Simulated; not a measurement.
The cost of calculations on BSi2HS

BSi2HS (SMILES B1[Si]2=[Si]1S2) has 5 atoms, and is taken here as neutral and with spin multiplicity 1. A run at the CCSD(T)/def2-TZVP level (148 basis functions) took 14 s, on 1 thread of an Intel Xeon 6975P-C (Granite Rapids). Every run below took under a minute.

Neighbour distances: Si–S 2.16 Å, Si–Si 2.41 Å, B–Si 1.90 Å, B–H 1.19 Å. Single points, run with an electronic-structure code. Hardware for each run: 1 thread of an Intel Xeon 6975P-C (Granite Rapids).

Method   Basis                       Energy (hartree)  Correlation energy (hartree)  HOMO–LUMO gap (eV)  Dipole (D)  Wall time  Notes
PBE0     def2-TZVPD (178 functions)  −1002.21836       –                             2.87                0.17        5.1 s      also forces
CCSD(T)  def2-TZVP (148 functions)   −1001.18714       −0.55797                      –                   –           14 s       16 frozen orbitals

No ratio is drawn from the two times, since the runs differ in settings.

Another geometry was used too. Neighbour distances: Si–S 2.22 to 2.23 Å, Si–Si 2.62 Å, B–Si 1.88 Å, B–H 1.17 Å. Single point, run with an electronic-structure code. Settings: def2-SVP (73 functions); no search from other starts. r²SCAN-D4 took 1.0 s on 1 thread of an Intel Xeon 6975P-C (Granite Rapids). Result: energy −1002.16249 hartree.

The CCSD(T)/def2-TZVP run was launched with:
    dft run input.yaml --threads 1 --pin off --max-ram 2610MiB --events-out events.jsonl --progress --plain --runs-dir runs

Times are wall-clock times, each measured once on a host shared with other jobs, which makes it rough. The times of the program are those of a development build of December 2026. Unless noted, its times include a search for a lower state from other starts. Results belong to these settings; their convergence is not shown here.
